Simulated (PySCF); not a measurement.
C5H4F4O: results and run times by method

C5H4F4O (SMILES O=C(F)C1CC1C(F)(F)F) has 14 atoms, and is taken here as neutral and with spin multiplicity 1. An NMR calculation at the PBE0/pcSseg-1 level (190 basis functions) finished in 43 s in PySCF, on 1 thread of an Arm Neoverse N1. Every run below took under a minute.

Neighbour distances: C–F 1.34 to 1.36 Å, C–O 1.18 Å, C–C 1.47 to 1.52 Å, C–H 1.08 Å. NMR calculations, run with PySCF 2.14.0 (with in-house routines). Settings: density fitting. Hardware for each run: 1 thread of an Arm Neoverse N1.

Method  Basis                         Mean C shielding (ppm)  Mean H shielding (ppm)  HOMO–LUMO gap (eV)  Wall time  Notes
LDA     ANO-RCC-VDZP (160 functions)  111.2                   29.09                   5.66                43 s       continuum solvent, dichloromethane
PBE0    pcSseg-1 (190 functions)      112.8                   29.90                   8.48                43 s       also field gradients

No cost ratio is given, since the runs differ in settings.

Each time is the wall time of a single run on a shared host, where other jobs can slow it. The results hold for the settings shown, and need not be converged.
